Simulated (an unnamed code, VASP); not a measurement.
# The cost of calculations on ZrPtTe3

The system is a crystal of composition ZrPtTe3. A relaxation of cell and atoms at the r²SCAN+rVV10 level (5 atoms, 6×6×4 k mesh) finished in 3.2 h in VASP, with 1 MPI rank on an Intel Xeon.

Starting cell: 5 atoms, space group Cm, edges of 4.638, 4.638 and 7.343 Å, angles of 102.7°, 102.7° and 90.3°, 30.00 Å³ per atom. Relaxation of cell and atoms, run with VASP 6.6.1. Settings: plane waves to 550 eV with PAW (Pt, Te, Zr_sv); a 6×6×4 k mesh; no spin polarisation. r²SCAN+rVV10 took 3.2 h with 1 MPI rank on an Intel Xeon. Result: relaxed volume 31.22 Å³/atom, no gap.

The time of r²SCAN+rVV10 includes a first relaxation with PBE, which took 73 min.

Starting cell: 10 atoms, space group P1, edges of 4.624, 9.241 and 7.280 Å, angles of 103.1°, 100.8° and 90.2°, 29.73 Å³ per atom. Relaxation of cell and atoms, computed with the unnamed code. Settings: plane waves to 420 eV with PAW; a 4×2×4 k mesh; no spin polarisation; PBEsol. Result: relaxed volume 29.90 Å³/atom, no gap.

Each step of the r²SCAN+rVV10 run was launched with `mpirun -np 1 vasp_std > vasp.out`.

Each time is the wall time of a single run on a host shared with other jobs, which makes it rough. The results hold for the settings shown, and need not be converged.
